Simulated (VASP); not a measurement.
# The cost of calculations on Pt4Sb4

The system is a disordered cell of composition Pt4Sb4. A run at the r²SCAN level (8 atoms, 3×4×4 shifted k mesh) finished in 7.5 min in VASP, with 1 MPI rank on an Intel Xeon Platinum 8259CL (Cascade Lake). Every run below took under ten minutes.

Cell: 8 atoms, edges of 6.319, 5.362 and 5.963 Å, angles of 108.3°, 70.5° and 94.6°, 22.59 Å³ per atom. Single points with forces and stress, run with VASP 6.6.1. Settings: plane waves to 520 eV with PAW (Pt, Sb); a 3×4×4 shifted k mesh; no spin polarisation. Each one ran with 1 MPI rank on an Intel Xeon Platinum 8259CL (Cascade Lake).

| Method | Gap (eV) | Pressure (GPa) | Largest force (eV/Å) | Wall time |
| --- | --- | --- | --- | --- |
| revPBE | none | 0.9 | 3.178 | 2.9 min |
| r²SCAN | none | −2.9 | 3.310 | 7.5 min |

No ratio is drawn from the two times, since the runs differ in settings. The forces show that the atoms are well away from equilibrium. The time of r²SCAN includes a first step with PBE, which took 2.0 min.

Each step of the r²SCAN run was launched with `mpirun -np 1 vasp_std > vasp.out`.

Each time is the wall time of a single run on a host shared with other jobs, which makes it rough. Results belong to these settings; their convergence is not shown here.
